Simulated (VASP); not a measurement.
# What PBEsol and r²SCAN cost for Si16HS31

The system is a slab of composition Si16HS31. A run at the r²SCAN level (48 atoms, 1×1×1 k mesh) took 17 min in VASP, on one NVIDIA H100 GPU and 4 MPI ranks on an AMD EPYC 7R13 (Zen 3).

Cell: 48 atoms, edges of 13.057, 13.057 and 18.000 Å, angles of 90°, 90° and 120°. Single points with forces, stress and populations, run with VASP 6.6.1. Settings: a 1×1×1 k mesh; spin-polarised.

| Method | Basis | Largest force (eV/Å) | Wall time | Hardware | Notes |
| --- | --- | --- | --- | --- | --- |
| PBEsol | PAW (H, S, Si), 400 eV | 0.066 | 4.7 min | 1 × NVIDIA H100 + 1 MPI rank, AMD EPYC 7R13 (Zen 3) | also fields on a grid |
| r²SCAN | PAW (H, S, Si), 440 eV | 0.288 | 17 min | 1 × NVIDIA H100 + 4 MPI ranks, AMD EPYC 7R13 (Zen 3) |  |

No cost ratio is given, since the runs differ in hardware and settings. The time of r²SCAN includes a first step with PBE, which took 9.7 min. A busy host probably lengthened the runs of PBEsol and r²SCAN.

Each step of the r²SCAN run was launched with `mpirun -np 4 vasp_gam > vasp.out`.

Each time is the wall time of a single run on a host shared with other jobs, which makes it rough. Other jobs may have used the GPU too. The results hold for the settings shown, and need not be converged.
